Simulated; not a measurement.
# Timings for C2H6GeO2: PBE, CCSD(T) and more

C2H6GeO2 (SMILES [OH][Ge]1([OH])[CH2][CH2]1) has 11 atoms, and is taken here as neutral and with spin multiplicity 1. A run at the CCSD(T)/def2-TZVPP level (256 basis functions) finished in 4.9 min, on 4 threads of an Arm Neoverse V1.

Neighbour distances include: Ge–O 1.76 to 1.77 Å, Ge–C 1.90 to 1.92 Å, C–C 1.59 Å, O–H 0.96 Å. Single points, run with an electronic-structure code. Each run used 4 threads of an Arm Neoverse V1.

| Method | Basis | Energy (hartree) | Correlation energy (hartree) | HOMO–LUMO gap (eV) | Dipole (D) | Wall time | Notes |
| --- | --- | --- | --- | --- | --- | --- | --- |
| PBE-D4 | def2-TZVPP (256 functions) | −2306.79780 | – | 4.08 | 1.90 | 2.8 s | also forces |
| r²SCAN-D4 | def2-TZVPP (256 functions) | −2307.24424 | – | 4.69 | 1.96 | 5.5 s | also forces |
| PBE0-D4 | def2-TZVPP (256 functions) | −2306.85999 | – | 6.25 | – | 3.4 s |  |
| ωB97M-V | def2-TZVPP (256 functions) | −2307.17037 | – | 10.17 | 1.99 | 13 s | also forces |
| ωB97X-V | def2-TZVPP (256 functions) | −2307.10853 | – | 10.60 | – | 9.0 s |  |
| B2PLYP | def2-TZVPP (256 functions) | −2306.83461 | – | – | – | 6.5 s | 13 frozen orbitals |
| MP2 | def2-QZVPP (497 functions) | −2305.86785 | −1.40229 | – | – | 29 s | 13 frozen orbitals |
| CCSD(T) | def2-TZVPP (256 functions) | −2305.55204 | −1.13952 | – | – | 4.9 min | 13 frozen orbitals |

With matching settings and hardware, r²SCAN-D4/def2-TZVPP took about 2.0 times as long as PBE-D4/def2-TZVPP, and ωB97M-V/def2-TZVPP about 4.7 times. No ratio to PBE-D4/def2-TZVPP is drawn for the other higher levels, since the runs differ in settings.

The CCSD(T)/def2-TZVPP run was launched with `dft run in.yaml --threads 4 --pin off --events-out ev --progress --plain --max-ram 10444MiB`.

Each time is the wall time of a single run on a host shared with other jobs, which makes it rough. The program was a development build of December 2026, and later builds may differ in speed. Unless noted, its times include a search for a lower state from other starts. The results hold for the settings shown, and need not be converged.
